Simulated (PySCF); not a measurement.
# C4H7F3Si: results and run times by method

C4H7F3Si (SMILES FC(F)(F)CC1C[SiH2]1) has 15 atoms, and is taken here as neutral and with spin multiplicity 1. An NMR calculation at the PBE0/pcSseg-1 level (178 basis functions) took 16 s in PySCF, on 1 thread of an Intel Xeon 6975P-C (Granite Rapids). Every run below took under a minute.

Neighbour distances include: Si–C 1.86 to 1.87 Å, C–F 1.34 Å, C–C 1.51 to 1.54 Å, Si–H 1.48 Å. TDDFT calculation with polarisability, run with PySCF 2.14.0 (with in-house routines). Settings: def2-SVPD (229 functions); density fitting; continuum solvent, benzene. CAM-B3LYP (6 singlets) took 30 s on 1 thread of an Intel Xeon 6975P-C (Granite Rapids). Result: lowest singlet excitation 6.38 eV, HOMO–LUMO gap 9.33 eV.

The geometry is the same as above. NMR calculation, computed with PySCF 2.14.0 (with in-house routines). Settings: pcSseg-1 (178 functions); density fitting; continuum solvent, cyclohexane. PBE0 took 16 s on 1 thread of an Intel Xeon 6975P-C (Granite Rapids). Result: mean C shielding 142.3 ppm, mean H shielding 29.61 ppm, HOMO–LUMO gap 7.35 eV.

Each time is the wall time of a single run on a host shared with other jobs, which makes it rough. The results hold for the settings shown, and need not be converged.
